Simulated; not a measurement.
# Timings for GeSi2H7F: r²SCAN, CCSD(T) and more

GeSi2H7F (SMILES F[SiH2][SiH2][GeH3]) has 11 atoms, and is taken here as neutral and with spin multiplicity 1. A run at the CCSD(T)/def2-SVP level (117 basis functions) finished in 6.9 s, on 2 threads of an Intel Xeon 6975P-C (Granite Rapids).

Neighbour distances include: Ge–Si 2.40 Å, Si–Si 2.36 Å, Si–F 1.63 Å, Ge–H 1.55 Å. Single points, computed with an electronic-structure code. Each run used 2 threads of an Intel Xeon 6975P-C (Granite Rapids).

| Method | Basis | Energy (hartree) | Correlation energy (hartree) | HOMO–LUMO gap (eV) | Dipole (D) | Wall time | Notes |
| --- | --- | --- | --- | --- | --- | --- | --- |
| PBE0 | def2-TZVPD (243 functions) | −2759.54896 | – | 6.88 | 1.34 | 6.3 s | also forces |
| MP2 | def2-TZVPP (261 functions) | −2757.63293 | −0.76370 | – | – | 4.8 s | 20 frozen orbitals |
| CCSD(T) | def2-SVP (117 functions) | −2756.95291 | −0.68783 | – | – | 6.9 s | 20 frozen orbitals |

No ratio to PBE0/def2-TZVPD is drawn for MP2/def2-TZVPP or CCSD(T)/def2-SVP, since the runs differ in settings.

Another geometry was used too. Neighbour distances include: Ge–Si 2.34 Å, Si–Si 2.31 Å, Si–F 1.62 Å, Ge–H 1.50 Å. Single point, computed with an electronic-structure code. Settings: def2-SVP (117 functions); no search from other starts. r²SCAN-D4 took 1.2 s on 2 threads of an Intel Xeon 6975P-C (Granite Rapids). Result: energy −2759.44946 hartree, HOMO–LUMO gap 6.14 eV.

The CCSD(T)/def2-SVP run was launched with `dft run input.yaml --threads 2 --pin off --max-ram 4350MiB --events-out events.jsonl --progress --plain --runs-dir runs`.

Times are wall-clock times, each measured once on a shared host, where other jobs can slow it. The times of the program are those of a development build of December 2026. Unless noted, its times include a search for a lower state from other starts. The results hold for the settings shown, and need not be converged.
